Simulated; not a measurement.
# AlH3O2: results and run times by method

AlH3O2 has 6 atoms, and is taken here as neutral and with spin multiplicity 1. A run at the CCSD(T)/def2-TZVPP level (146 basis functions) took 11 s, on 4 threads of an Intel Xeon at 2.5 GHz. Every run below took under a minute.

Neighbour distances: Al–O 1.73 Å, O–O 1.44 Å, Al–H 1.58 Å, O–H 0.96 Å. The geometry need not be a minimum. Single points, run with an electronic-structure code. Each run used 4 threads of an Intel Xeon at 2.5 GHz.

| Method | Basis | Energy (hartree) | Correlation energy (hartree) | HOMO–LUMO gap (eV) | Wall time | Notes |
| --- | --- | --- | --- | --- | --- | --- |
| BLYP-D4 | def2-TZVPP (146 functions) | −394.68176 | – | – | 1.8 s |  |
| PBE-D4 | def2-TZVPP (146 functions) | −394.39468 | – | – | 1.6 s |  |
| B97M-V | def2-TZVPP (146 functions) | −394.58608 | – | – | 4.3 s |  |
| r²SCAN-D4 | def2-TZVPP (146 functions) | −394.58452 | – | – | 2.6 s |  |
| B3LYP-D4 | def2-TZVPP (146 functions) | −394.71968 | – | – | 2.2 s |  |
| PBE0-D4 | def2-TZVPP (146 functions) | −394.40891 | – | 6.32 | 2.4 s |  |
| ωB97M-V | def2-TZVPP (146 functions) | −394.62192 | – | – | 4.9 s |  |
| PBE-QIDH | def2-TZVPP (146 functions) | −394.29450 | – | – | 3.2 s | 7 frozen orbitals |
| MP2 | def2-QZVPP (274 functions) | −394.01408 | −0.61001 | – | 8.5 s | 7 frozen orbitals |
| RPA@PBE | def2-TZVPP (146 functions) | −394.25764 | −0.91028 | – | 3.8 s | 7 frozen orbitals |
| CCSD(T) | def2-TZVPP (146 functions) | −393.99456 | −0.60499 | – | 11 s | 7 frozen orbitals |

With matching settings and hardware, PBE-QIDH/def2-TZVPP took about 2.1 times as long as PBE-D4/def2-TZVPP, RPA@PBE/def2-TZVPP about 2.4 times and CCSD(T)/def2-TZVPP about 7.1 times. No ratio to PBE-D4/def2-TZVPP is drawn for MP2/def2-QZVPP, since the runs differ in settings.

The CCSD(T)/def2-TZVPP run was launched with `dft run in.yaml --threads 4 --pin off --events-out ev --progress --plain --max-ram 9574MiB`.

Times are wall-clock times, each measured once on a host shared with other jobs, which makes it rough. The times of the program are those of a development build of December 2026. Unless noted, its times include a search for a lower state from other starts. The results hold for the settings shown, and need not be converged.
